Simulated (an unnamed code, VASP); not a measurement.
# MgC2: results and run times by method

The system is a crystal of composition MgC2. A relaxation of cell and atoms at the r²SCAN level (3 atoms, 8×8×8 k mesh) needed 21 s in the unnamed code, on 1 thread of an Arm Neoverse V2.

Starting cell: 3 atoms, space group I4/mmm, edges of 4.007 Å, angles of 125.4°, 125.4° and 80.9°, 13.73 Å³ per atom. Relaxation of cell and atoms, computed with the unnamed code. Settings: plane waves to 500 eV with PAW; an 8×8×8 k mesh; no spin polarisation. r²SCAN took 21 s on 1 thread of an Arm Neoverse V2. Result: relaxed volume 12.19 Å³/atom, gap 1.97 eV.

Starting cell: 3 atoms, space group I4/mmm, edges of 4.016 Å, angles of 125.2°, 125.2° and 81.2°, 13.88 Å³ per atom. Relaxation of cell and atoms, run with VASP 6.6.1. Settings: plane waves to 750 eV with PAW (C, Mg_sv); an 8×8×8 k mesh; no spin polarisation. PBE result: relaxed volume 12.31 Å³/atom, gap 1.65 eV.

The r²SCAN run was launched with `dft run input.yaml --threads 1 --pin off --max-ram 2560MiB --backend cpu --events-out ev --progress --plain --runs-dir out`.

Each time is the wall time of a single run on a host shared with other jobs, which makes it rough. The times of the unnamed code are those of a development build of December 2026. Gaps are read on the k mesh, which can miss the band edges. The results hold for the settings shown, and need not be converged.
